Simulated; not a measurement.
# Timings for ThRhSi3: PBE, revPBE0 and more

The system is a crystal of composition ThRhSi3. A run at the revPBE0 level (5 atoms, 6×6×6 k mesh) needed 43 s, on 8 threads of an Arm Neoverse V2. Every run below took under a minute.

Starting cell: 5 atoms, space group I4mm, edges of 5.704 Å, angles of 135.9°, 135.9° and 64.1°, 17.71 Å³ per atom. Relaxations at fixed volume, computed with an electronic-structure code. Settings: an 8×8×8 k mesh; no spin polarisation. Hardware for each run: 8 threads of an Arm Neoverse V2.
- PBEsol-D3(BJ) (plane waves to 420 eV with PAW): 8.0 s; no gap
- revPBE-D3(BJ) (plane waves to 420 eV with PAW): 8.4 s; no gap
- r²SCAN (plane waves to 500 eV with PAW): 19 s; no gap

No ratio to PBEsol-D3(BJ) is drawn for r²SCAN, since the runs differ in settings.

The cell is the same as at the start above. Single points with forces, stress, populations and fields on a grid, computed with an electronic-structure code. Settings: plane waves to 420 eV with PAW; a 6×6×6 k mesh; no spin polarisation. Each one ran with 8 threads of an Arm Neoverse V2.
- PBE: 1.6 s; no gap, pressure 0.0 GPa, largest force 0.069 eV/Å
- revPBE0 (also DOS): 43 s; no gap, pressure −2.1 GPa, largest force 0.247 eV/Å

No cost ratio is given, since the runs differ in settings.

The revPBE0 run was launched with `dft run input.yaml --threads 8 --pin off --max-ram 12288MiB --backend cpu --events-out ev --progress --plain --runs-dir out`.

Each time is the wall time of a single run on a shared host, where other jobs can slow it. The program was a development build of December 2026, and later builds may differ in speed. Results belong to these settings; their convergence is not shown here.
